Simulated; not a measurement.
# Timings for C2HInLiO: HF and r²SCAN

C2HInLiO (SMILES [LiH]1[C][C]12[O][In]2) has 6 atoms, and is taken here as neutral and with spin multiplicity 2. A run at the r²SCAN-D4/def2-SVP level (82 basis functions) finished in 9.6 s, on 1 thread of an Intel Xeon at 2.5 GHz (Skylake/Cascade Lake). Every run below took under a minute.

Neighbour distances include: In–O 2.46 Å, In–C 2.45 Å, C–O 1.23 Å, C–C 1.27 Å. Single points, run with an electronic-structure code. Settings: unrestricted. Each run used 1 thread of an Intel Xeon at 2.5 GHz (Skylake/Cascade Lake).
- r²SCAN-D4 (def2-SVP, 82 functions; no search from other starts; core potential): 9.6 s; energy −349.44563 hartree
- HF (STO-3G, 48 functions): 15 s; energy −5839.29178 hartree

No ratio is drawn from the two times, since the runs differ in settings. ⟨S²⟩ of the unrestricted determinant reaches 0.93, against 0.75 for a pure spin state.

The r²SCAN-D4/def2-SVP run was launched with `dft run input.yaml --threads 1 --pin off --max-ram 2610MiB --events-out events.jsonl --progress --plain --runs-dir runs`.

Times are wall-clock times, each measured once on a host shared with other jobs, which makes it rough. The times of the program are those of a development build of December 2026. Unless noted, its times include a search for a lower state from other starts. The results hold for the settings shown, and need not be converged.
